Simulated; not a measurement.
# AlH3TeO at 6 levels of theory: results, times and hardware

AlH3TeO has 6 atoms, and is taken here as neutral and with spin multiplicity 1. A run at the CCSD(T)/def2-TZVPP level (165 basis functions) needed 46 s, on 2 threads of an Arm Neoverse V2. Every run below took under a minute.

Neighbour distances: Al–Te 2.37 Å, Al–O 1.96 Å, Al–H 1.58 Å, O–H 0.97 to 0.98 Å. Single points, computed with an electronic-structure code. Settings: def2-TZVPP (165 functions); core potential. Each run used 2 threads of an Arm Neoverse V2.

| Method | Energy (hartree) | Correlation energy (hartree) | HOMO–LUMO gap (eV) | Wall time | Notes |
| --- | --- | --- | --- | --- | --- |
| PBE-D4 | −587.35598 | – | – | 1.7 s |  |
| r²SCAN-D4 | −587.62038 | – | – | 3.6 s |  |
| B3LYP-D4 | −587.69971 | – | – | 2.4 s |  |
| PBE0-D4 | −587.39751 | – | 4.63 | 2.5 s |  |
| ωB97M-V | −587.50461 | – | – | 8.5 s |  |
| CCSD(T) | −586.43350 | −0.80435 | – | 46 s | 10 frozen orbitals |

At the same numerical settings on the same kind of machine, r²SCAN-D4 took about 2.1 times as long as PBE-D4, ωB97M-V about 5.0 times and CCSD(T) about 27 times.

The CCSD(T) run was launched with `dft run in.yaml --threads 2 --pin off --events-out ev --progress --plain --max-ram 4352MiB`.

Times are wall-clock times, each measured once on a host shared with other jobs, which makes it rough. The times of the program are those of a development build of December 2026. Unless noted, its times include a search for a lower state from other starts. The results hold for the settings shown, and need not be converged.
